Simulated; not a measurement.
# The cost of calculations on C4H2N2O

C4H2N2O (SMILES N#Cc1ccon1) has 9 atoms, and is taken here as neutral and with spin multiplicity 1. A run at the r²SCAN-D4/def2-SVP level (108 basis functions) took 1.5 s, on 2 threads of an Intel Xeon at 2.7 GHz. Every run below took under ten seconds.

Neighbour distances include: N–O 1.34 Å, C–O 1.33 Å, C–N 1.14 to 1.31 Å, C–C 1.36 to 1.42 Å. Single points, computed with an electronic-structure code. Hardware for each run: 2 threads of an Intel Xeon at 2.7 GHz.

| Method | Basis | Energy (hartree) | Wall time | Notes |
| --- | --- | --- | --- | --- |
| r²SCAN-D4 | def2-SVP (108 functions) | −337.83175 | 1.5 s | no search from other starts |
| HF | STO-3G (37 functions) | −332.03233 | 0.24 s |  |

No cost ratio is given, since the runs differ in settings.

The r²SCAN-D4/def2-SVP run was launched with `dft run input.yaml --threads 2 --pin off --max-ram 4350MiB --events-out events.jsonl --progress --plain --runs-dir runs`.

Times are wall-clock times, each measured once on a shared host, where other jobs can slow it. The program was a development build of December 2026, and later builds may differ in speed. Unless noted, its times include a search for a lower state from other starts. Results belong to these settings; their convergence is not shown here.
